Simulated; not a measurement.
# C5H7BO: results and run times by method

C5H7BO (SMILES BC(C=O)=CC=C) has 14 atoms, and is taken here as neutral and with spin multiplicity 1. A run at the r²SCAN-D4/def2-SVP level (133 basis functions) took 4.2 s, on 2 threads of an Intel Xeon at 2.5 GHz (Skylake/Cascade Lake). Every run below took under ten seconds.

Neighbour distances include: C–O 1.21 Å, C–C 1.34 to 1.48 Å, B–C 1.54 Å, C–H 1.08 to 1.11 Å. Single points, run with an electronic-structure code. Each one ran with 2 threads of an Intel Xeon at 2.5 GHz (Skylake/Cascade Lake).

| Method | Basis | Energy (hartree) | HOMO–LUMO gap (eV) | Wall time | Notes |
| --- | --- | --- | --- | --- | --- |
| r²SCAN-D4 | def2-SVP (133 functions) | −294.35300 | 2.22 | 4.2 s | no search from other starts |
| HF | STO-3G (42 functions) | −289.19703 | – | 0.64 s |  |

No ratio is drawn from the two times, since the runs differ in settings.

The r²SCAN-D4/def2-SVP run was launched with `dft run input.yaml --threads 2 --pin off --max-ram 5220MiB --events-out events.jsonl --progress --plain --runs-dir runs`.

Times are wall-clock times, each measured once on a shared host, where other jobs can slow it. The times of the program are those of a development build of December 2026. Unless noted, its times include a search for a lower state from other starts. The results hold for the settings shown, and need not be converged.
